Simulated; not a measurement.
# Timings for Ga9P9H24: PBE, RPA@PBE and more

Ga9P9H24 has 42 atoms, and is taken here as neutral and with spin multiplicity 1. A run at the RPA@PBE/def2-SVP level (570 basis functions) finished in 33 s, on one NVIDIA H100 GPU and 5 threads of an AMD EPYC 7R13 (Zen 3), building on an earlier run.

Neighbour distances: Ga–P 2.37 to 2.45 Å, Ga–H 1.56 Å, P–H 1.42 Å. Single points, run with an electronic-structure code. Settings: no search from other starts. Each one ran with one NVIDIA H100 GPU and 5 threads of an AMD EPYC 7R13 (Zen 3).

| Method | Basis | Energy (hartree) | Correlation energy (hartree) | HOMO–LUMO gap (eV) | Dipole (D) | Wall time | Notes |
| --- | --- | --- | --- | --- | --- | --- | --- |
| PBE-D4 | def2-TZVP (909 functions) | −20406.85176 | – | 3.90 | 3.47 | 19 s | density fitting; started from an earlier run; also forces |
| r²SCAN-D4 | def2-TZVP (909 functions) | −20410.56667 | – | 4.29 | – | 22 s | density fitting; started from an earlier run |
| HF | STO-3G (267 functions) | −20155.01076 | – | 12.90 | – | 20 s |  |
| PBE0-D4 | def2-SVP (570 functions) | −20404.25192 | – | 5.84 | – | 23 s | density fitting; started from an earlier run |
| MP2 | def2-SVP (570 functions) | −20390.16940 | −3.11314 | – | – | 23 s | 126 frozen orbitals; started from an earlier run |
| RPA@PBE | def2-SVP (570 functions) | −20391.64154 | −4.91190 | – | – | 33 s | 126 frozen orbitals; started from an earlier run |

No ratio to PBE-D4/def2-TZVP is drawn for the higher levels, since the runs differ in settings. A busy host probably lengthened the runs of r²SCAN-D4/def2-TZVP, HF/STO-3G and PBE0-D4/def2-SVP.

The RPA@PBE/def2-SVP run was launched with `dft run in.yaml --threads 5 --pin off --events-out ev --progress --plain --max-ram 66560MiB --backend cuda --devices 0, --max-vram 37GiB`.

Each time is the wall time of a single run on a shared host, where other jobs can slow it. Other jobs may have used the GPU too. The program was a development build of December 2026, and later builds may differ in speed. The results hold for the settings shown, and need not be converged.
